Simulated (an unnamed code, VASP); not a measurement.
# The cost of calculations on SrC2

The system is a crystal of composition SrC2. A run at the G₀W₀@PBE level (3 atoms, 4×4×4 k mesh) needed 4.0 min in VASP, with 1 MPI rank on an Intel Xeon 6975P-C (Granite Rapids).

Cell: 3 atoms, space group R-3m, edges of 3.711 Å, angles of 85.4°, 16.88 Å³ per atom. Single points, run with VASP 6.6.1. Settings: no spin polarisation.

| Method | Basis | k mesh | Gap (eV) | Pressure (GPa) | Largest force (eV/Å) | Wall time | Hardware | Notes |
| --- | --- | --- | --- | --- | --- | --- | --- | --- |
| PBE | PAW (C_GW, Sr_sv_GW), 450 eV | 4×4×4 | 1.84 | – | 0.172 | 9.4 s | 1 MPI rank, AMD EPYC 9R45 (Zen 5) | also forces and stress |
| r²SCAN | PAW (C, Sr_sv), 520 eV | 4×4×4 | 2.16 | −1.3 | 0.681 | 17 s | 1 MPI rank, Intel Xeon 6975P-C (Granite Rapids) | also forces, stress and fields on a grid |
| B3LYP | PAW (C, Sr_sv), 520 eV | 4×4×4 | 3.45 | −0.2 | 1.441 | 7.2 min | 1 MPI rank, Intel Xeon | also forces, stress and fields on a grid |
| HSE06 | PAW (C, Sr_sv), 520 eV | 4×4×4 | 2.94 | −1.8 | 0.986 | 6.7 min | 1 MPI rank, Intel Xeon | also forces and stress |
| PBE0 | PAW (C, Sr_sv), 520 eV | 4×4×4 | 3.70 | −1.9 | 1.005 | 6.2 min | 1 MPI rank, Intel Xeon | also forces and stress |
| G₀W₀@PBE | PAW (C_GW, Sr_sv_GW), 450 eV | 4×4×4 | 3.34 | – | – | 4.0 min | 1 MPI rank, Intel Xeon 6975P-C (Granite Rapids) | 220 bands; screening to 150 eV; PRECFOCK = Fast |
| G₀W₀@PBEsol | PAW (C_GW, Sr_sv_GW), 500 eV | 3×3×3 | 3.20 | – | – | 75 s | 1 MPI rank, Intel Xeon (Emerald Rapids) | 49 bands; screening to 100 eV; PRECFOCK = Fast |
| QSGW₀@PBE | PAW (C_GW, Sr_sv_GW), 450 eV | 4×4×4 | 3.60 | – | – | 32 min | 1 MPI rank, AMD EPYC 9R45 (Zen 5) | 179 bands; screening to 100 eV; 4 iterations; PRECFOCK = Fast |

No ratio to PBE is drawn for the higher levels, since the runs differ in hardware or settings. The 3.34 eV of G₀W₀@PBE is a quasiparticle gap; its starting point has 1.84 eV. The times of r²SCAN, B3LYP, HSE06 and PBE0 include a first step with PBE, which took 4.2 s, 7.5 s, 7.4 s and 6.6 s. Of the 32 min for QSGW₀@PBE, the GW step itself took 31 min. A busy host probably lengthened the run of G₀W₀@PBE.

The starting cell is the same as above. Relaxations of cell and atoms, run with the unnamed code. Settings: a 6×6×6 k mesh; no spin polarisation.

| Method | Basis | Relaxed volume (Å³/atom) | Gap (eV) |
| --- | --- | --- | --- |
| PBE | PAW, 420 eV | 16.79 | 1.80 |
| r²SCAN | PAW, 500 eV | 16.62 | 2.15 |

Each step of the G₀W₀@PBE run was launched with `mpirun -np 1 vasp_std > vasp.out`.

Times are wall-clock times, each measured once on a shared host, where other jobs can slow it. Gaps are read on the k mesh, which can miss the band edges. Results belong to these settings; their convergence is not shown here.
